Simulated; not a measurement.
# Timings for CBSe2: HF and r²SCAN

CBSe2 (SMILES B#C[Se+]=[Se]) has 4 atoms, and is taken here with a charge of +1 and with spin multiplicity 1. A run at the r²SCAN-D4/def2-SVP level (92 basis functions) took 3.3 s, on 2 threads of an Arm Neoverse V1. Every run below took under ten seconds.

Neighbour distances: Se–Se 2.16 Å, C–Se 1.80 Å, B–C 1.32 Å. Single points, run with an electronic-structure code. Each one ran with 2 threads of an Arm Neoverse V1.
- r²SCAN-D4 (def2-SVP, 92 functions; no search from other starts): 3.3 s; energy −4864.83629 hartree
- HF (STO-3G, 46 functions): 0.94 s; energy −4808.34107 hartree

No cost ratio is given, since the runs differ in settings.

The r²SCAN-D4/def2-SVP run was launched with `dft run input.yaml --threads 2 --pin off --max-ram 4350MiB --events-out events.jsonl --progress --plain --runs-dir runs`.

Times are wall-clock times, each measured once on a host shared with other jobs, which makes it rough. The times of the program are those of a development build of December 2026. Unless noted, its times include a search for a lower state from other starts. The results hold for the settings shown, and need not be converged.
